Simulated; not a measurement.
# The cost of calculations on AgCl

The system is a periodic cell of composition AgCl. A run at the HSE06 level (64 atoms, 1×1×1 shifted k mesh) needed 2.5 min, on one NVIDIA H100 GPU and 2 threads of an AMD EPYC 7R13 (Zen 3). Every run below took under five minutes.

Cell: 64 atoms, space group Fm-3m, edges of 10.895 Å, angles of 90°, 20.21 Å³ per atom. Single points with forces, populations and analysis of states, run with an electronic-structure code. Settings: a 1×1×1 shifted k mesh; no spin polarisation; symmetry off. Each run used one NVIDIA H100 GPU and 2 threads of an AMD EPYC 7R13 (Zen 3).
- PBEsol (plane waves to 420 eV with PAW; also stress): 42 s; gap 1.74 eV
- r²SCAN (plane waves to 500 eV with PAW): 46 s; gap 2.45 eV
- HSE06 (plane waves to 420 eV with PAW): 2.5 min; gap 3.38 eV

No ratio to PBEsol is drawn for r²SCAN or HSE06, since the runs differ in settings. From PBEsol to HSE06 the gap goes from 1.74 to 3.38 eV.

The HSE06 run was launched with `dft run in.yaml --threads 2 --pin off --max-ram 30400MiB --runs-dir r --events-out ev --progress --plain --backend cuda --devices 0, --max-vram 18GiB`.

Times are wall-clock times, each measured once on a host shared with other jobs, which makes it rough. Other jobs may have used the GPU too. The program was a development build of December 2026, and later builds may differ in speed. Gaps are read on the k mesh, which can miss the band edges. Results belong to these settings; their convergence is not shown here.
